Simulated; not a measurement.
The cost of calculations on Zn33S31

The system is a supercell of composition Zn33S31 with a charge of −2 per cell. A run at the HSE06 level (64 atoms, 1×1×1 shifted k mesh) needed 44 s, on one NVIDIA H100 GPU and 4 threads of an AMD EPYC 7R13 (Zen 3). Every run below took under five minutes.

Cell: 64 atoms, edges of 10.713 Å, angles of 90°, 19.21 Å³ per atom. Single points with forces, populations and analysis of states, computed with an electronic-structure code. Settings: a 1×1×1 shifted k mesh; no spin polarisation; symmetry off.

Method  Basis        Gap (eV)  Largest force (eV/Å)  Wall time  Hardware                                            Notes
LDA     PAW, 420 eV  0.83      0.140                 9.2 s      1 × NVIDIA H100 + 2 threads, AMD EPYC 7R13 (Zen 3)
PBE     PAW, 420 eV  0.89      0.108                 10 s       1 × NVIDIA H100 + 2 threads, AMD EPYC 7R13 (Zen 3)
r²SCAN  PAW, 500 eV  1.11      0.154                 8.4 s      1 × NVIDIA H100 + 4 threads, AMD EPYC 7R13 (Zen 3)  also fields on a grid
HSE06   PAW, 420 eV  1.53      0.130                 44 s       1 × NVIDIA H100 + 4 threads, AMD EPYC 7R13 (Zen 3)
PBE0    PAW, 420 eV  2.22      0.128                 71 s       1 × NVIDIA H100 + 2 threads, AMD EPYC 7R13 (Zen 3)

No ratio to PBE is drawn for r²SCAN, HSE06 or PBE0, because of different hardware or settings or a GPU on a shared host. From PBE to HSE06 the gap goes from 0.89 to 1.53 eV.

The HSE06 run was launched with:
    dft run in.yaml --threads 4 --pin off --max-ram 42750MiB --runs-dir r --events-out ev --progress --plain --backend cuda --devices 0, --max-vram 37GiB

Times are wall-clock times, each measured once on a host shared with other jobs, which makes it rough. Other jobs may have used the GPU too. The program was a development build of December 2026, and later builds may differ in speed. Gaps lie between the cell's highest filled and lowest empty level on the k mesh. Results belong to these settings; their convergence is not shown here.
